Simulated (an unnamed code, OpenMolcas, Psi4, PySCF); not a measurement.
# Timings for CH2FI: PBE, CCSD(T) and more

CH2FI has 5 atoms, and is taken here with a charge of +1 and with spin multiplicity 2. A run at the CCSD(T)/def2-SVP level (64 basis functions) took 39 s in the unnamed code, on 1 thread of an Arm Neoverse V1.

Neighbour distances: C–I 2.14 Å, C–F 1.35 Å, C–H 1.09 Å. Single points, computed with the unnamed code. Settings: def2-SVP (64 functions); unrestricted; core potential. Each one ran with 1 thread of an Arm Neoverse V1.

| Method | Energy (hartree) | Correlation energy (hartree) | Wall time | Notes |
| --- | --- | --- | --- | --- |
| PBE | −436.20487 | – | 12 s |  |
| SVWN5 | −434.94470 | – | 7.2 s |  |
| r²SCAN | −436.40556 | – | 32 s |  |
| HF | −434.65110 | – | 3.9 s |  |
| HSE06 | −436.22045 | – | 19 s |  |
| PBE0 | −436.22779 | – | 15 s |  |
| ωB97M-V | −436.28833 | – | 2.4 min |  |
| PBE-QIDH | −435.88212 | – | 19 s | 6 frozen orbitals |
| MP2 | −435.07246 | −0.42136 | 4.2 s | 6 frozen orbitals |
| RPA@PBE | −435.28911 | −0.68510 | 18 s | 6 frozen orbitals |
| CCSD(T) | −435.10926 | −0.45817 | 39 s | 6 frozen orbitals |

No ratio to PBE is drawn for the higher levels, because of different settings or searches for a lower state. MP2 gives 92 % of the correlation energy of CCSD(T).

The geometry is the same as above. Single points, computed with Psi4 1.11. Settings: unrestricted; core potential.

| Method | Basis | Energy (hartree) | Correlation energy (hartree) | Hardware | Notes |
| --- | --- | --- | --- | --- | --- |
| SVWN5 | def2-SVP (64 functions) | −434.94470 | – | 1 thread, Intel Xeon Platinum 8488C (Sapphire Rapids) | also forces |
| r²SCAN | def2-SVP (64 functions) | −436.40532 | – | 1 thread, Intel Xeon Platinum 8488C (Sapphire Rapids) | also forces |
| HF | def2-SVP (64 functions) | −434.65110 | – | 1 thread, Intel Xeon at 2.5 GHz (Skylake/Cascade Lake) | also forces |
| B3LYP | def2-SVP (64 functions) | −436.45192 | – | 1 thread, Intel Xeon Platinum 8488C (Sapphire Rapids) | also forces |
| DSD-PBEPBE | LANL2DZ (30 functions) | −149.72259 | – | 1 thread, Intel Xeon Platinum 8259CL (Cascade Lake) | no frozen orbitals; density fitting; density fitting for correlation; Cartesian functions |
| MP2 | def2-SVP (64 functions) | −435.07246 | −0.42136 | 1 thread, Intel Xeon at 2.5 GHz (Skylake/Cascade Lake) | 6 frozen orbitals |
| MP3 | def2-SVP (64 functions) | −435.09099 | −0.43989 | 1 thread, AMD EPYC 7R43 (Zen 3) | 6 frozen orbitals |
| CCSD(T) | def2-SVP (64 functions) | −435.10926 | −0.45817 | 1 thread, Intel Xeon at 2.5 GHz (Skylake/Cascade Lake) | 6 frozen orbitals |

MP2/def2-SVP gives 92 % of the correlation energy of CCSD(T)/def2-SVP.

The geometry is the same as above. Single points, computed with PySCF 2.14.0. Settings: def2-SVP (64 functions); unrestricted; core potential. Each one ran with 1 thread of an Arm Neoverse V1.

| Method | Energy (hartree) | Correlation energy (hartree) | Notes |
| --- | --- | --- | --- |
| PBE | −436.20487 | – |  |
| r²SCAN | −436.40556 | – |  |
| PBE0 | −436.22779 | – |  |
| B2PLYP | −435.95635 | – | 6 frozen orbitals |
| CCSD(T) | −435.10926 | −0.45817 | 6 frozen orbitals |

The geometry is the same as above. Single points, run with OpenMolcas 26.06. Settings: def2-SVP (64 functions); core potential. Hardware for each run: 1 thread of an Intel Xeon 6975P-C (Granite Rapids).

| Method | Energy (hartree) | Notes |
| --- | --- | --- |
| PBE | −436.20487 | unrestricted |
| r²SCAN | −436.40555 | unrestricted |
| HF | −434.65110 | unrestricted |
| B3LYP | −436.45192 | unrestricted |
| CCSD(T) | −435.10926 | 6 frozen orbitals; restricted open-shell |

The CCSD(T)/def2-SVP (unnamed code) run was launched with `dft run input.yaml --threads 1 --pin off --max-ram 3480MiB --events-out events.jsonl --progress --plain --runs-dir runs`.

Each time is the wall time of a single run on a shared host, where other jobs can slow it. The unnamed code was a development build of December 2026, and later builds may differ in speed. Unless noted, its times include a search for a lower state from other starts. Results belong to these settings; their convergence is not shown here.
